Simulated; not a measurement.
# The cost of calculations on AuCd15Te16

The system is a supercell of composition AuCd15Te16. A run at the HSE06 level (32 atoms, 1×1×1 shifted k mesh) needed 63 s, on one NVIDIA H100 GPU and 2 threads of an AMD EPYC 7R13 (Zen 3), building on an earlier run.

Cell: 32 atoms, edges of 11.356 Å, angles of 109.5°, 35.23 Å³ per atom. Single points with forces, computed with an electronic-structure code. Settings: a 1×1×1 shifted k mesh; spin-polarised; total moment held. Hardware for each run: one NVIDIA H100 GPU and 2 threads of an AMD EPYC 7R13 (Zen 3).
- PBE (plane waves to 550 eV with PAW (an earlier set)): 9.3 s; gap 0.11 eV, largest force 0.021 eV/Å, net moment 1.00 μB
- r²SCAN (plane waves to 500 eV with PAW (an earlier set)): 12 s; gap 0.18 eV, largest force 0.018 eV/Å, net moment 1.00 μB
- HSE06 (plane waves to 420 eV with PAW (an earlier set); started from an earlier run; also populations, field gradients and analysis of states): 63 s; largest force 0.031 eV/Å

No ratio to PBE is drawn for r²SCAN or HSE06, since the runs differ in settings. At one k point in this cell, the results of HSE06 may be off.

Another structure of this composition, at the start: 32 atoms, edges of 11.358 Å, angles of 109.5°, 35.25 Å³ per atom. Relaxation of the atoms, computed with an electronic-structure code. Further output: populations and fields on a grid. Settings: plane waves to 500 eV with PAW; a 2×2×2 shifted k mesh; spin-polarised. r²SCAN took 12 min on 8 threads of an Intel Xeon Platinum 8259CL (Cascade Lake). Result: no gap, net moment 1.00 μB.

The r²SCAN (relaxation) run was launched with `dft run input.yaml --threads 8 --pin off --max-ram 20480MiB --backend cpu --events-out ev --progress --plain --runs-dir out`.

Each time is the wall time of a single run on a shared host, where other jobs can slow it. Other jobs may have used the GPU too. The program was a development build of December 2026, and later builds may differ in speed. With spin, its times can include a search for a lower state. Gaps lie between the cell's highest filled and lowest empty level on the k mesh. Some runs may not have reached the lowest state. Results belong to these settings; their convergence is not shown here.
